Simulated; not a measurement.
# The cost of calculations on C2H3LiN

C2H3LiN has 7 atoms, and is taken here with a charge of +1 and with spin multiplicity 1. A run at the CCSD(T)/def2-TZVPPD level (184 basis functions) finished in 33 s, on 2 threads of an Arm Neoverse V2. Every run below took under a minute.

Neighbour distances: C–N 1.15 Å, C–C 1.44 Å, Li–N 1.88 Å, C–H 1.09 Å. Single points, run with an electronic-structure code. Each one ran with 2 threads of an Arm Neoverse V2.

| Method | Basis | Energy (hartree) | Correlation energy (hartree) | HOMO–LUMO gap (eV) | Wall time | Notes |
| --- | --- | --- | --- | --- | --- | --- |
| PBE-D4 | def2-TZVPPD (184 functions) | −139.96825 | – | – | 1.8 s |  |
| revPBE-D4 | def2-TZVPPD (184 functions) | −140.13238 | – | – | 1.8 s |  |
| B97M-V | def2-TZVPPD (184 functions) | −140.18012 | – | – | 7.0 s |  |
| r²SCAN-D4 | def2-TZVPPD (184 functions) | −140.07736 | – | – | 3.4 s |  |
| HF | STO-3G (23 functions) | −137.51723 | – | – | 0.10 s |  |
| B3LYP-D4 | def2-TZVPPD (184 functions) | −140.17593 | – | – | 2.6 s |  |
| HSE06-D4 | def2-TZVPPD (184 functions) | −139.97218 | – | – | 2.4 s |  |
| PBE0-D4 | def2-TZVPPD (184 functions) | −139.98054 | – | 10.00 | 2.1 s |  |
| B2PLYP | def2-TZVPPD (184 functions) | −140.04820 | – | – | 4.1 s | 3 frozen orbitals |
| MP2 | def2-QZVPPD (323 functions) | −139.86616 | −0.57272 | – | 12 s | 3 frozen orbitals |
| CCSD(T) | def2-TZVPPD (184 functions) | −139.87221 | −0.58459 | – | 33 s | 3 frozen orbitals |

With matching settings and hardware, PBE0-D4/def2-TZVPPD took about 1.2 times as long as PBE-D4/def2-TZVPPD, B2PLYP/def2-TZVPPD about 2.3 times and CCSD(T)/def2-TZVPPD about 19 times. No ratio to PBE-D4/def2-TZVPPD is drawn for MP2/def2-QZVPPD, since the runs differ in settings.

The CCSD(T)/def2-TZVPPD run was launched with `dft run in.yaml --threads 2 --pin off --events-out ev --progress --plain --max-ram 5222MiB`.

Times are wall-clock times, each measured once on a host shared with other jobs, which makes it rough. The program was a development build of December 2026, and later builds may differ in speed. Unless noted, its times include a search for a lower state from other starts. The results hold for the settings shown, and need not be converged.
